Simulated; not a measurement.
# AlSi2H6F: results and run times by method

AlSi2H6F (SMILES F[SiH2][AlH][SiH3]) has 10 atoms, and is taken here as neutral and with spin multiplicity 1. A run at the r²SCAN-D4/def2-SVP level (98 basis functions) took 1.5 s, on 2 threads of an Arm Neoverse V2.

Neighbour distances: Al–Si 2.43 to 2.44 Å, Si–F 1.64 Å, Si–H 1.48 Å, Al–H 1.58 Å. Single points, run with an electronic-structure code. Hardware for each run: 2 threads of an Arm Neoverse V2.

| Method | Basis | Energy (hartree) | Wall time | Notes |
| --- | --- | --- | --- | --- |
| r²SCAN-D4 | def2-SVP (98 functions) | −924.41026 | 1.5 s | no search from other starts |
| HF | STO-3G (38 functions) | −911.75158 | 0.12 s |  |

No ratio is drawn from the two times, since the runs differ in settings.

The r²SCAN-D4/def2-SVP run was launched with `dft run input.yaml --threads 2 --pin off --max-ram 4350MiB --events-out events.jsonl --progress --plain --runs-dir runs`.

Times are wall-clock times, each measured once on a shared host, where other jobs can slow it. The times of the program are those of a development build of December 2026. Unless noted, its times include a search for a lower state from other starts. Results belong to these settings; their convergence is not shown here.
